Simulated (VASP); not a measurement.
# How long does r²SCAN take for UOF4?

The system is a crystal of composition UOF4. A run at the r²SCAN level (18 atoms, 5×5×5 k mesh) needed 29 min in VASP, with 4 MPI ranks on an AMD EPYC 7R13 (Zen 3).

Cell: 18 atoms, space group R3m, edges of 7.792 Å, angles of 114.3°, 15.56 Å³ per atom. Single points with forces and stress, run with VASP 6.6.1. Settings: a 5×5×5 k mesh; no spin polarisation.
- PBE (plane waves to 600 eV with PAW (F, O, U); also fields on a grid): 18 min with 1 MPI rank on an Intel Xeon Platinum 8375C (Ice Lake); gap 2.52 eV, pressure 3.6 GPa, largest force 0.781 eV/Å
- r²SCAN (plane waves to 800 eV with PAW (F, O, U); also field gradients): 29 min with 4 MPI ranks on an AMD EPYC 7R13 (Zen 3); gap 2.78 eV, pressure 0.4 GPa, largest force 0.350 eV/Å

No ratio is drawn from the two times, since the runs differ in hardware and settings. The time of r²SCAN includes a first step with PBE, which took 6.5 min.

Each step of the r²SCAN run was launched with `mpirun -np 4 vasp_std > vasp.out`.

Times are wall-clock times, each measured once on a shared host, where other jobs can slow it. Gaps are read on the k mesh, which can miss the band edges. The results hold for the settings shown, and need not be converged.
